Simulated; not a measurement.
# V3Ni: results and run times by method

The system is a crystal of composition V3Ni. A relaxation of cell and atoms at the r²SCAN level (8 atoms, 8×8×8 k mesh) needed 1.9 min, on 1 thread of an Intel Xeon Platinum 8259CL (Cascade Lake).

Starting cell: 8 atoms, space group Pm-3n, edges of 4.664 Å, angles of 90°, 12.68 Å³ per atom. Relaxations of cell and atoms, run with an electronic-structure code. Settings: an 8×8×8 k mesh; no spin polarisation.

| Method | Basis | Relaxed volume (Å³/atom) | Gap (eV) | Wall time | Hardware |
| --- | --- | --- | --- | --- | --- |
| PBE | PAW, 420 eV | 12.72 | none | 25 s | 1 thread, Intel Xeon 6975P-C (Granite Rapids) |
| r²SCAN | PAW, 500 eV | 12.45 | none | 1.9 min | 1 thread, Intel Xeon Platinum 8259CL (Cascade Lake) |

No ratio is drawn from the two times, since the runs differ in hardware and settings.

The r²SCAN run was launched with `dft run input.yaml --threads 1 --pin off --max-ram 2560MiB --backend cpu --events-out ev --progress --plain --runs-dir out`.

Times are wall-clock times, each measured once on a shared host, where other jobs can slow it. The times of the program are those of a development build of December 2026. The results hold for the settings shown, and need not be converged.
